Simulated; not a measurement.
# The cost of calculations on GaSnHSO

GaSnHSO has 5 atoms, and is taken here as neutral and with spin multiplicity 1. A run at the r²SCAN-D4/def2-SVP level (95 basis functions) finished in 3.6 s, on 1 thread of an Arm Neoverse V1.

Neighbour distances: Sn–S 2.26 Å, Sn–O 2.55 Å, Ga–O 1.92 Å, O–H 0.96 Å. Single points, run with an electronic-structure code. Each run used 1 thread of an Arm Neoverse V1.

| Method | Basis | Energy (hartree) | Wall time | Notes |
| --- | --- | --- | --- | --- |
| r²SCAN-D4 | def2-SVP (95 functions) | −2612.84666 | 3.6 s | no search from other starts; core potential |
| HF | STO-3G (60 functions) | −8331.72098 | 5.4 s |  |

No cost ratio is given, since the runs differ in settings.

The r²SCAN-D4/def2-SVP run was launched with `dft run input.yaml --threads 1 --pin off --max-ram 2610MiB --events-out events.jsonl --progress --plain --runs-dir runs`.

Each time is the wall time of a single run on a shared host, where other jobs can slow it. The times of the program are those of a development build of December 2026. Unless noted, its times include a search for a lower state from other starts. The results hold for the settings shown, and need not be converged.
